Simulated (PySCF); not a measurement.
Timings for C8H10F2O: revPBE and B3LYP

C8H10F2O (SMILES O=CC1(F)CCCC2(F)CC12) has 21 atoms, and is taken here as neutral and with spin multiplicity 1. A run at the B3LYP/def2-SVP level (204 basis functions) took 23 s in PySCF, on 1 thread of an Arm Neoverse V2. Every run below took under a minute.

Neighbour distances: C–F 1.39 to 1.40 Å, C–O 1.19 Å, C–C 1.50 to 1.56 Å, C–H 1.08 to 1.10 Å. Single points, run with PySCF 2.14.0 (with in-house routines). Settings: def2-SVP (204 functions); density fitting. Each run used 1 thread of an Arm Neoverse V2.

Method  Energy (hartree)  HOMO–LUMO gap (eV)  Dipole (D)  Wall time  Notes
revPBE  −585.07862        3.77                3.34        38 s
B3LYP   −585.26289        5.92                4.46        23 s       continuum solvent, dichloromethane

No cost ratio is given, since the runs differ in settings.

Times are wall-clock times, each measured once on a shared host, where other jobs can slow it. Results belong to these settings; their convergence is not shown here.
